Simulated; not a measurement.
# What r²SCAN and PBE0 cost for N2Se

N2Se (SMILES N#[N+][Se-]) has 3 atoms, and is taken here as neutral and with spin multiplicity 3, which need not be its ground state. A run at the PBE0/def2-TZVPD level (131 basis functions) took 21 s, on 1 thread of an Arm Neoverse V2. Every run below took under a minute.

Neighbour distances: N–Se 1.75 Å, N–N 1.12 Å. Single point, computed with an electronic-structure code. Settings: def2-TZVPD (131 functions); unrestricted. PBE0 took 21 s on 1 thread of an Arm Neoverse V2. Result: energy −2510.53680 hartree.

Another geometry was used too. Neighbour distances: N–Se 1.63 Å, N–N 1.13 Å. Single point, run with an electronic-structure code. Settings: def2-SVP (60 functions); unrestricted; no search from other starts. r²SCAN-D4 took 2.4 s on 1 thread of an Arm Neoverse V2. Result: energy −2510.44371 hartree.

The PBE0/def2-TZVPD run was launched with `dft run input.yaml --threads 1 --pin off --max-ram 2610MiB --events-out events.jsonl --progress --plain --runs-dir runs`.

Each time is the wall time of a single run on a shared host, where other jobs can slow it. The program was a development build of December 2026, and later builds may differ in speed. Unless noted, its times include a search for a lower state from other starts. Results belong to these settings; their convergence is not shown here.
